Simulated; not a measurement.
Timings for CH4Cl2OSi: SVWN5, CCSD(T) and more

CH4Cl2OSi (SMILES CO[SiH](Cl)Cl) has 9 atoms, and is taken here as neutral and with spin multiplicity 3, which need not be its ground state. A run at the CCSD(T)/def2-SVP level (102 basis functions) finished in 4.1 min, on 1 thread of an Arm Neoverse V2. Every run below took under five minutes.

Neighbour distances include: Si–Cl 2.04 Å, Si–O 1.61 Å, C–O 1.42 Å, Si–H 1.47 Å. Single points, run with an electronic-structure code. Settings: def2-SVP (102 functions); unrestricted. Each run used 1 thread of an Arm Neoverse V2.

Method   Energy (hartree)  Correlation energy (hartree)  Wall time  Notes
SVWN5    −1319.98172       –                             24 s
revPBE   −1324.74190       –                             50 s
r²SCAN   −1324.86148       –                             2.0 min
HF       −1322.33963       –                             57 s
B3LYP    −1325.04490       –                             49 s
PBE0     −1324.44441       –                             35 s
ωB97X    −1324.93931       –                             1.7 min
MP2      −1323.00107       −0.66143                      65 s       17 frozen orbitals
CCSD(T)  −1323.08482       −0.74518                      4.1 min    17 frozen orbitals

No ratio to SVWN5 is drawn for the higher levels, because of different settings or searches for a lower state. MP2 gives 89 % of the correlation energy of CCSD(T).

The CCSD(T) run was launched with:
    dft run run.yaml --threads 1 --pin off --max-ram 2610MiB --events-out events.jsonl --progress --plain --runs-dir runs

Each time is the wall time of a single run on a shared host, where other jobs can slow it. The times of the program are those of a development build of December 2026. Unless noted, its times include a search for a lower state from other starts. The results hold for the settings shown, and need not be converged.
